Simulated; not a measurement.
# CH3FZn: results and run times by method

CH3FZn has 6 atoms, and is taken here with a charge of +1 and with spin multiplicity 2. A run at the CCSD(T)/def2-TZVPP level (168 basis functions) took 22 s, on 4 threads of an Intel Xeon 6975P-C (Granite Rapids). Every run below took under a minute.

Neighbour distances: Zn–F 1.75 Å, Zn–C 1.91 Å, C–H 1.09 Å. Single points, computed with an electronic-structure code. Settings: unrestricted. Each one ran with 4 threads of an Intel Xeon 6975P-C (Granite Rapids).

| Method | Basis | Energy (hartree) | Correlation energy (hartree) | Wall time | Notes |
| --- | --- | --- | --- | --- | --- |
| PBE-D4 | def2-TZVPP (168 functions) | −1918.41989 | – | 27 s |  |
| r²SCAN-D4 | def2-TZVPP (168 functions) | −1918.75764 | – | 14 s |  |
| B3LYP-D4 | def2-TZVPP (168 functions) | −1918.89079 | – | 7.5 s |  |
| PBE0-D4 | def2-TZVPP (168 functions) | −1918.43937 | – | 2.4 s |  |
| ωB97M-V | def2-TZVPP (168 functions) | −1918.68119 | – | 5.5 s |  |
| B2PLYP | def2-TZVPP (168 functions) | −1918.46276 | – | 2.5 s | 11 frozen orbitals |
| MP2 | def2-QZVPP (304 functions) | −1917.59392 | −0.96121 | 19 s | 11 frozen orbitals |
| CCSD(T) | def2-TZVPP (168 functions) | −1917.47326 | −0.89251 | 22 s | 11 frozen orbitals |

No ratio to PBE-D4/def2-TZVPP is drawn for the higher levels, because of different settings or searches for a lower state.

The CCSD(T)/def2-TZVPP run was launched with `dft run in.yaml --threads 4 --pin off --events-out ev --progress --plain --max-ram 10444MiB`.

Each time is the wall time of a single run on a shared host, where other jobs can slow it. The program was a development build of December 2026, and later builds may differ in speed. Unless noted, its times include a search for a lower state from other starts. The results hold for the settings shown, and need not be converged.
